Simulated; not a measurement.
# The cost of calculations on CdTe

The system is a periodic cell of composition CdTe. A run at the r²SCAN level (128 atoms, 1×1×1 k mesh) needed 35 s, on one NVIDIA GB300 GPU and 8 threads of an Arm Neoverse V2. Every run below took under a minute.

Cell: 128 atoms, space group F-43m, edges of 18.354 Å, angles of 60°, 34.16 Å³ per atom. Single point with forces, populations and analysis of states, run with an electronic-structure code. Settings: plane waves to 500 eV with PAW; a 1×1×1 k mesh; no spin polarisation. r²SCAN took 35 s on one NVIDIA GB300 GPU and 8 threads of an Arm Neoverse V2. Result: gap 1.26 eV.

The starting cell is the same as above. Relaxation of the atoms and part of the cell, computed with an electronic-structure code. Further output: populations. Settings: plane waves to 420 eV with PAW; a 1×1×1 shifted k mesh; no spin polarisation. PBEsol took 15 s on one NVIDIA GB300 GPU and 8 threads of an Arm Neoverse V2. Result: gap 1.69 eV.

Each time is the wall time of a single run on a shared host, where other jobs can slow it. Other jobs may have used the GPU too. The program was a development build of December 2026, and later builds may differ in speed. Gaps are read on the k mesh, which can miss the band edges. The results hold for the settings shown, and need not be converged.
